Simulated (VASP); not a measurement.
# The cost of calculations on Np3Tl

The system is a crystal of composition Np3Tl. A run at the r²SCAN level (4 atoms, 8×8×8 k mesh) needed 14 min in VASP, with 4 MPI ranks on an Intel Xeon Platinum 8259CL (Cascade Lake).

Cell: 4 atoms, space group Pm-3m, edges of 4.675 Å, angles of 90°, 25.54 Å³ per atom. Single points with fields on a grid, run with VASP 6.6.1. Settings: an 8×8×8 k mesh.

| Method | Basis | Gap (eV) | Pressure (GPa) | Net moment (μB) | Wall time | Hardware | Notes |
| --- | --- | --- | --- | --- | --- | --- | --- |
| PBE | PAW (Np, Tl_d), 500 eV | none | −13.9 | – | 1.8 min | 1 MPI rank, AMD EPYC 7R13 (Zen 3) | no spin polarisation |
| r²SCAN | PAW (Np, Tl_d), 800 eV | none | 2.3 | 14.23 | 14 min | 4 MPI ranks, Intel Xeon Platinum 8259CL (Cascade Lake) | spin-polarised; also populations |

No ratio is drawn from the two times, since the runs differ in hardware and settings. The time of r²SCAN includes a first step with PBE, which took 3.7 min.

Each step of the r²SCAN run was launched with `mpirun -np 4 vasp_std > vasp.out`.

Each time is the wall time of a single run on a shared host, where other jobs can slow it. Some runs may not have reached the lowest state. The results hold for the settings shown, and need not be converged.
